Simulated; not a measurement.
# The cost of calculations on Ca32SiF63

The system is a supercell of composition Ca32SiF63 with a charge of −3 per cell. A run at the HSE06 level (96 atoms, 1×1×1 shifted k mesh) needed 32 s, on one NVIDIA GB200 GPU and 8 threads of an Arm Neoverse V2. Every run below took under a minute.

Cell: 96 atoms, edges of 10.843 Å, angles of 90°, 13.28 Å³ per atom. Single point with forces, populations and analysis of states, computed with an electronic-structure code. Settings: plane waves to 420 eV with PAW; a 1×1×1 shifted k mesh; no spin polarisation; symmetry off. HSE06 took 32 s on one NVIDIA GB200 GPU and 8 threads of an Arm Neoverse V2. Result: gap 3.44 eV, largest force 0.064 eV/Å.

Starting cell: 96 atoms, edges of 10.843 Å, angles of 90°, 13.28 Å³ per atom. Its atoms' positions may differ from those above. Relaxation of the atoms, run with an electronic-structure code. Further output: populations. Settings: plane waves to 420 eV with PAW; a 1×1×1 shifted k mesh; no spin polarisation; symmetry off. PBEsol took 16 s on one NVIDIA GB200 GPU and 8 threads of an Arm Neoverse V2. Result: gap 2.49 eV.

The HSE06 run was launched with `dft run in.yaml --threads 8 --pin off --max-ram 118750MiB --runs-dir r --events-out ev --progress --plain --backend cuda --devices 0, --max-vram 170GiB`.

Times are wall-clock times, each measured once on a shared host, where other jobs can slow it. Other jobs may have used the GPU too. The times of the program are those of a development build of December 2026. Gaps lie between the cell's highest filled and lowest empty level on the k mesh. Results belong to these settings; their convergence is not shown here.
